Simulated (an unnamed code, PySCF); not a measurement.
# C5H6Se: results and run times by method

C5H6Se (SMILES CCC#CC=[Se]) has 12 atoms, and is taken here as neutral and with spin multiplicity 1. A run at the CCSD(T)/def2-SVP level (132 basis functions) took 26 s in the unnamed code, on 4 threads of an Arm Neoverse V1.

Neighbour distances: C–Se 1.78 Å, C–C 1.22 to 1.54 Å, C–H 1.10 to 1.11 Å. Single points, run with the unnamed code. Hardware for each run: 4 threads of an Arm Neoverse V1.

| Method | Basis | Energy (hartree) | Correlation energy (hartree) | Wall time | Notes |
| --- | --- | --- | --- | --- | --- |
| MP2 | def2-TZVPP (287 functions) | −2593.72987 | −1.07311 | 10 s | 14 frozen orbitals |
| CCSD(T) | def2-SVP (132 functions) | −2593.12512 | −0.97821 | 26 s | 14 frozen orbitals |

No cost ratio is given, since the runs differ in settings.

Another geometry was used too. Neighbour distances: C–Se 1.77 Å, C–C 1.21 to 1.53 Å, C–H 1.09 Å. TDDFT calculation with polarisability, computed with PySCF 2.14.0 (with in-house routines). Settings: def2-SVPD (189 functions); density fitting; PBE0 (6 singlets and 2 triplets). Result: lowest singlet excitation 1.70 eV, HOMO–LUMO gap 3.24 eV.

Neighbour distances: C–Se 1.77 Å, C–C 1.21 to 1.53 Å, C–H 1.09 Å. Single point, run with the unnamed code. Settings: def2-SVP (132 functions); no search from other starts. r²SCAN-D4 took 1.8 s on 4 threads of an Arm Neoverse V1. Result: energy −2595.04763 hartree.

The CCSD(T)/def2-SVP run was launched with `dft run input.yaml --threads 4 --pin off --max-ram 7830MiB --events-out events.jsonl --progress --plain --runs-dir runs`.

Each time is the wall time of a single run on a host shared with other jobs, which makes it rough. The unnamed code was a development build of December 2026, and later builds may differ in speed. Unless noted, its times include a search for a lower state from other starts. Results belong to these settings; their convergence is not shown here.
